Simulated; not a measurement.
# How long does r²SCAN take for Sc6As?

The system is a crystal of composition Sc6As. A run at the r²SCAN level (7 atoms, 12×12×2 k mesh) took 3.4 min, on 1 thread of an Intel Xeon at 2.7 GHz. Every run below took under five minutes.

Cell: 7 atoms, space group P-3m1, edges of 3.479, 3.479 and 16.338 Å, angles of 90°, 90° and 120°, 24.47 Å³ per atom. Single points with forces, stress and populations, run with an electronic-structure code. Settings: a 12×12×2 k mesh; spin-polarised. Each one ran with 1 thread of an Intel Xeon at 2.7 GHz.

| Method | Basis | Gap (eV) | Pressure (GPa) | Largest force (eV/Å) | Net moment (μB) | Wall time | Notes |
| --- | --- | --- | --- | --- | --- | --- | --- |
| PBE | PAW, 420 eV | none | 0.0 | 0.001 | 1.12 | 4.2 min | also bands on a path, DOS and Bader charges |
| r²SCAN | PAW, 500 eV | none | 0.2 | 0.205 | 0.80 | 3.4 min |  |

No cost ratio is given, since the runs differ in settings.

The r²SCAN run was launched with `dft run input.yaml --threads 1 --pin off --max-ram 2560MiB --backend cpu --events-out ev --progress --plain --runs-dir out`.

Each time is the wall time of a single run on a host shared with other jobs, which makes it rough. The times of the program are those of a development build of December 2026. With spin, its times can include a search for a lower state. Some runs may not have reached the lowest state. The results hold for the settings shown, and need not be converged.
